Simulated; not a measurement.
# Timings for C3H8AlK: PBE0, CCSD(T) and more

C3H8AlK has 13 atoms, and is taken here as neutral and with spin multiplicity 1. A run at the CCSD(T)/def2-SVP level (124 basis functions) took 29 s, on 2 threads of an Arm Neoverse N1. Every run below took under a minute.

Neighbour distances include: K–Al 3.08 Å, K–C 3.06 to 3.15 Å, Al–C 2.04 Å, C–C 1.35 Å. Single points, computed with an electronic-structure code. Each one ran with 2 threads of an Arm Neoverse N1.

| Method | Basis | Energy (hartree) | Correlation energy (hartree) | HOMO–LUMO gap (eV) | Dipole (D) | Wall time | Notes |
| --- | --- | --- | --- | --- | --- | --- | --- |
| PBE0 | def2-SVPD (175 functions) | −960.81774 | – | 5.35 | 9.49 | 13 s | also forces |
| MP2 | def2-TZVPP (280 functions) | −960.16809 | −0.78190 | – | – | 15 s | 13 frozen orbitals |
| CCSD(T) | def2-SVP (124 functions) | −959.73133 | −0.63519 | – | – | 29 s | 13 frozen orbitals |

No ratio to PBE0/def2-SVPD is drawn for MP2/def2-TZVPP or CCSD(T)/def2-SVP, since the runs differ in settings.

The CCSD(T)/def2-SVP run was launched with `dft run input.yaml --threads 2 --pin off --max-ram 4350MiB --events-out events.jsonl --progress --plain --runs-dir runs`.

Each time is the wall time of a single run on a shared host, where other jobs can slow it. The times of the program are those of a development build of December 2026. Unless noted, its times include a search for a lower state from other starts. The results hold for the settings shown, and need not be converged.
